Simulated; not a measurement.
# The cost of calculations on Co3

Co3 has 3 atoms, and is taken here as neutral and with spin multiplicity 4, which need not be its ground state. A run at the B3LYP-D4/def2-TZVP level (135 basis functions) needed 53 s, on 4 threads of an AMD EPYC 7B13 (Zen 3), building on an earlier run. Every run below took under five minutes.

Neighbour distances: Co–Co 2.36 to 2.59 Å. Single points, computed with an electronic-structure code. Settings: unrestricted; no search from other starts. Each run used 4 threads of an AMD EPYC 7B13 (Zen 3).

| Method | Basis | Energy (hartree) | Wall time | Notes |
| --- | --- | --- | --- | --- |
| BLYP-D4 | def2-TZVP (135 functions) | −4148.55925 | 13 s | started from an earlier run |
| PBE-D4 | def2-TZVP (135 functions) | −4147.60392 | 12 s | started from an earlier run |
| B97M-V | def2-TZVP (135 functions) | −4147.38190 | 1.9 min | started from an earlier run |
| r²SCAN-D4 | def2-TZVP (135 functions) | −4148.24380 | 53 s | started from an earlier run |
| HF | STO-3G (54 functions) | −4099.25597 | 2.9 s |  |
| B3LYP-D4 | def2-TZVP (135 functions) | −4148.37458 | 53 s | started from an earlier run |
| LC-ωPBE | def2-TZVP (135 functions) | −4147.61844 | 19 s | started from an earlier run |
| PBE0-D4 | def2-TZVP (135 functions) | −4147.54286 | 23 s | started from an earlier run |

No ratio to PBE-D4/def2-TZVP is drawn for the higher levels, because of a start from an earlier run. ⟨S²⟩ of the unrestricted determinant reaches 9.90, against 3.75 for a pure spin state.

The B3LYP-D4/def2-TZVP run was launched with `dft run in.yaml --threads 4 --pin off --events-out ev --progress --plain --max-ram 3916MiB`.

Times are wall-clock times, each measured once on a host shared with other jobs, which makes it rough. The times of the program are those of a development build of December 2026. The results hold for the settings shown, and need not be converged.
